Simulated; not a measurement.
# Timings for Mg2Si2: PBE, PBE0 and more

Mg2Si2 has 4 atoms, and is taken here as neutral and with spin multiplicity 1. A run at the PBE0-D4/def2-TZVPD level (156 basis functions) finished in 1.8 s, on 4 threads of an Arm Neoverse V2, building on an earlier run.

Neighbour distances: Si–Si 2.30 Å, Mg–Si 2.60 to 2.62 Å. Single points, computed with an electronic-structure code. Settings: def2-TZVPD (156 functions); no search from other starts; started from an earlier run. Each run used 4 threads of an Arm Neoverse V2.

| Method | Energy (hartree) | HOMO–LUMO gap (eV) | Wall time |
| --- | --- | --- | --- |
| PBE-D4 | −978.55282 | 0.23 | 1.4 s |
| r²SCAN-D4 | −978.96074 | 0.16 | 3.0 s |
| PBE0-D4 | −978.62266 | 1.31 | 1.8 s |

No ratio to PBE-D4 is drawn for r²SCAN-D4 or PBE0-D4, because of a start from an earlier run.

The PBE0-D4 run was launched with `dft run in.yaml --threads 4 --pin off --events-out ev --progress --plain --max-ram 3916MiB`.

Each time is the wall time of a single run on a shared host, where other jobs can slow it. The times of the program are those of a development build of December 2026. The results hold for the settings shown, and need not be converged.
